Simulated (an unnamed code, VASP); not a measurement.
# What PBE cost for Sn2Se3S

The system is a crystal of composition Sn2Se3S.

Starting cell: 6 atoms, space group Pm, edges of 3.796, 6.435 and 6.575 Å, angles of 90°, 26.77 Å³ per atom. Relaxations of cell and atoms, computed with VASP 6.6.1. Settings: a 6×4×4 k mesh; no spin polarisation.
- PBE-D3(BJ) (plane waves to 500 eV with PAW (S, Se, Sn_d)): 22 min with 1 MPI rank on an AMD EPYC (Zen 5); relaxed volume 24.71 Å³/atom, gap 0.62 eV
- PBEsol-D3(BJ) (plane waves to 500 eV with PAW (S, Se, Sn_d)): 24 min with 1 MPI rank on an AMD EPYC (Zen 5); relaxed volume 23.15 Å³/atom, gap 0.43 eV
- r²SCAN+rVV10 (plane waves to 550 eV with PAW (S, Se, Sn_d)): 3.1 h with 1 MPI rank on an Intel Xeon; relaxed volume 25.60 Å³/atom, gap 1.04 eV

No ratio to PBE-D3(BJ) is drawn for r²SCAN+rVV10, since the runs differ in hardware and settings. The time of r²SCAN+rVV10 includes a first relaxation with PBE, which took 60 min.

Another cell: 6 atoms, space group Pm, edges of 3.731, 5.549 and 6.453 Å, angles of 89.9°, 90° and 90°, 22.26 Å³ per atom. Single points with forces, stress and bands on a path, run with the unnamed code. Settings: plane waves to 420 eV with PAW; no spin polarisation.
- LDA-D3(BJ) (10×6×6 mesh; also fields on a grid): gap 0.07 eV, pressure 0.0 GPa, largest force 0.002 eV/Å
- HSE06 (8×6×4 mesh): gap 0.84 eV, pressure 5.3 GPa, largest force 0.401 eV/Å

The HSE06 run was launched with `dft run input.yaml --threads 4 --pin off --max-ram 6144MiB --backend cpu --events-out ev --progress --plain --runs-dir out`.

Times are wall-clock times, each measured once on a host shared with other jobs, which makes it rough. Gaps are read on the k mesh, which can miss the band edges. Results belong to these settings; their convergence is not shown here.
